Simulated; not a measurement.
# Cd7H20S7: results and run times by method

Cd7H20S7 has 34 atoms, and is taken here as neutral and with spin multiplicity 1. A run at the RPA@PBE/def2-SVP level (443 basis functions) finished in 17 s, on one NVIDIA H100 GPU and 2 threads of an AMD EPYC 7R13 (Zen 3), building on an earlier run. Every run below took under a minute.

Neighbour distances: Cd–S 2.59 to 3.06 Å, Cd–H 1.69 to 1.70 Å, S–H 1.36 Å, H–H 0.77 Å. No bond of normal length joins Cd7H16S7, H2 and H2, which come within 2.74 Å. Single points, run with an electronic-structure code. Settings: no search from other starts. Each one ran with one NVIDIA H100 GPU and 2 threads of an AMD EPYC 7R13 (Zen 3).

| Method | Basis | Energy (hartree) | Correlation energy (hartree) | HOMO–LUMO gap (eV) | Dipole (D) | Wall time | Notes |
| --- | --- | --- | --- | --- | --- | --- | --- |
| BLYP-D4 | def2-TZVP (659 functions) | −3973.69172 | – | 3.88 | – | 8.5 s | density fitting; core potential; started from an earlier run |
| PBE-D4 | def2-TZVP (659 functions) | −3972.78757 | – | 3.91 | 2.19 | 13 s | density fitting; core potential; started from an earlier run; also forces |
| r²SCAN-D4 | def2-TZVP (659 functions) | −3974.19839 | – | 4.48 | 2.24 | 14 s | density fitting; core potential; started from an earlier run; also forces |
| HF | STO-3G (272 functions) | −40645.40680 | – | 13.95 | – | 9.0 s |  |
| PBE0-D4 | def2-TZVP (659 functions) | −3972.96519 | – | 5.83 | – | 11 s | density fitting; core potential; started from an earlier run |
| r²SCANh-D4 | def2-TZVP (659 functions) | −3974.07956 | – | 5.16 | – | 11 s | density fitting; core potential; started from an earlier run |
| B2PLYP | def2-TZVP (659 functions) | −3971.97008 | – | – | – | 18 s | 35 frozen orbitals; density fitting; core potential; started from an earlier run |
| MP2 | def2-SVP (443 functions) | −3965.12654 | −3.73849 | – | – | 12 s | 35 frozen orbitals; core potential; started from an earlier run |
| RPA@PBE | def2-SVP (443 functions) | −3966.64473 | −5.50555 | – | – | 17 s | 35 frozen orbitals; core potential; started from an earlier run |

No ratio to PBE-D4/def2-TZVP is drawn for the higher levels, because of different settings or a start from an earlier run. A busy host probably lengthened the run of B2PLYP/def2-TZVP.

The RPA@PBE/def2-SVP run was launched with `dft run in.yaml --threads 2 --pin off --events-out ev --progress --plain --max-ram 32768MiB --backend cuda --devices 0, --max-vram 18GiB`.

Times are wall-clock times, each measured once on a shared host, where other jobs can slow it. Other jobs may have used the GPU too. The times of the program are those of a development build of December 2026. Results belong to these settings; their convergence is not shown here.
